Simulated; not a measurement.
# What PBE and CCSD(T) cost for SnH4Te

SnH4Te has 6 atoms, and is taken here as neutral and with spin multiplicity 1. A run at the CCSD(T)/def2-TZVPP level (156 basis functions) took 69 s, on 2 threads of an Arm Neoverse V2. Every run below took under five minutes.

Neighbour distances: Sn–Te 2.99 Å, Te–H 1.66 Å, Sn–H 1.78 to 1.79 Å. Single points, run with an electronic-structure code. Settings: def2-TZVPP (156 functions); core potential. Each one ran with 2 threads of an Arm Neoverse V2.
- PBE-D4: 2.0 s; energy −484.67999 hartree
- r²SCAN-D4: 4.1 s; energy −484.87474 hartree
- B3LYP-D4: 2.6 s; energy −484.87229 hartree
- PBE0-D4: 2.6 s; energy −484.70728 hartree, HOMO–LUMO gap 4.61 eV
- ωB97M-V: 9.5 s; energy −484.59550 hartree
- CCSD(T) (8 frozen orbitals): 69 s; energy −483.46222 hartree, correlation energy −0.82516 hartree

At the same numerical settings on the same kind of machine, r²SCAN-D4 took about 2.0 times as long as PBE-D4, ωB97M-V about 4.7 times and CCSD(T) about 34 times.

The CCSD(T) run was launched with `dft run in.yaml --threads 2 --pin off --events-out ev --progress --plain --max-ram 4352MiB`.

Each time is the wall time of a single run on a shared host, where other jobs can slow it. The times of the program are those of a development build of December 2026. Unless noted, its times include a search for a lower state from other starts. The results hold for the settings shown, and need not be converged.
